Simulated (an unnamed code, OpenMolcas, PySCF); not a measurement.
# CHP: results and run times by method

CHP has 3 atoms, and is taken here with a charge of +1 and with spin multiplicity 2. A run at the full CI/6-31G level (24 basis functions) took 8.0 s in the unnamed code, on one NVIDIA H100 GPU and 2 threads of an AMD EPYC 7R13 (Zen 3).

Neighbour distances: C–P 1.67 Å, C–H 1.09 Å. Single points, computed with the unnamed code. Settings: 6-31G (24 functions).

| Method | Energy (hartree) | Correlation energy (hartree) | Wall time | Hardware | Notes |
| --- | --- | --- | --- | --- | --- |
| PBE | −379.32666 | – | 0.82 s | 1 thread, AMD EPYC 7R13 (Zen 3) | unrestricted |
| r²SCAN | −379.47913 | – | 2.2 s | 1 thread, AMD EPYC 7R13 (Zen 3) | unrestricted; also forces |
| HF | −378.70466 | – | 0.37 s | 1 thread, AMD EPYC 7R13 (Zen 3) | unrestricted |
| B3LYP | −379.54988 | – | 0.83 s | 1 thread, AMD EPYC 7R13 (Zen 3) | unrestricted |
| PBE0 | −379.34670 | – | 0.67 s | 1 thread, AMD EPYC 7R13 (Zen 3) | unrestricted; also forces |
| ωB97M-V | −379.49324 | – | 3.5 s | 1 thread, AMD EPYC 7R13 (Zen 3) | unrestricted; also forces |
| B2PLYP | −379.33249 | – | 0.82 s | 1 thread, AMD EPYC 7R13 (Zen 3) | 6 frozen orbitals; unrestricted |
| RPA@PBE | −378.91543 | −0.24874 | 1.3 s | 1 thread, AMD EPYC 7R13 (Zen 3) | 6 frozen orbitals; unrestricted |
| CCSD(T) | −378.84986 | −0.16634 | 1.5 s | 1 thread, AMD EPYC 7R13 (Zen 3) | 6 frozen orbitals; restricted open-shell; also forces |
| CCSDT(Q) | −378.85244 | −0.16657 | 4.4 s | 1 thread, AMD EPYC 7R13 (Zen 3) | 6 frozen orbitals; unrestricted |
| CCSDTQ | −378.85229 | −0.16642 | 18 s | 1 × NVIDIA H100 + 2 threads, AMD EPYC 7R13 (Zen 3) | 6 frozen orbitals; unrestricted |
| full CI | −378.85243 | – | 8.0 s | 1 × NVIDIA H100 + 2 threads, AMD EPYC 7R13 (Zen 3) | 6 frozen orbitals; restricted open-shell |

No ratio to PBE is drawn for the higher levels, because of different hardware or settings or searches for a lower state. Some correlated runs don't start from the lowest Hartree–Fock determinant. ⟨S²⟩ of the unrestricted determinant reaches 1.35, against 0.75 for a pure spin state. The T1 diagnostic reaches 0.094, so coupled cluster is less dependable here than usual.

Another geometry was used too. Neighbour distances: C–P 1.55 Å, C–H 1.06 Å. Single points, computed with PySCF 2.14.0. Settings: STO-6G (15 functions); unrestricted. Each run used 1 thread of an Arm Neoverse V1.

| Method | Energy (hartree) | Correlation energy (hartree) | Notes |
| --- | --- | --- | --- |
| PBE | −378.12459 | – |  |
| r²SCAN | −378.30981 | – |  |
| B3LYP | −378.34663 | – |  |
| B2PLYP | −378.14910 | – | 6 frozen orbitals |
| MP2 | −377.65296 | −0.11026 | 6 frozen orbitals |
| CCSD(T) | −377.67445 | −0.13176 | 6 frozen orbitals |
| CCSDT | −377.67494 | −0.13225 | 6 frozen orbitals |

CCSDT lies 0.49 millihartree below CCSD(T).

The geometry is the same as just above. Single points, run with OpenMolcas 26.06. Settings: STO-3G (15 functions). Each run used 1 thread of an Arm Neoverse V2.

| Method | Energy (hartree) | Notes |
| --- | --- | --- |
| PBE | −375.10245 | unrestricted |
| r²SCAN | −375.28490 | unrestricted |
| HF | −374.55664 | unrestricted |
| PBE0 | −375.15317 | unrestricted |
| CCSD(T) | −374.67539 | 6 frozen orbitals; restricted open-shell |

⟨S²⟩ of the unrestricted determinant reaches 1.15, against 0.75 for a pure spin state.

The full CI/6-31G run was launched with `dft run in.yaml --threads 2 --pin off --events-out ev --progress --plain --max-ram 16896MiB --backend cuda --devices 0, --max-vram 18GiB`.

Times are wall-clock times, each measured once on a host shared with other jobs, which makes it rough. Other jobs may have used the GPU too. The unnamed code was a development build of December 2026, and later builds may differ in speed. Unless noted, its times include a search for a lower state from other starts. Results belong to these settings; their convergence is not shown here.
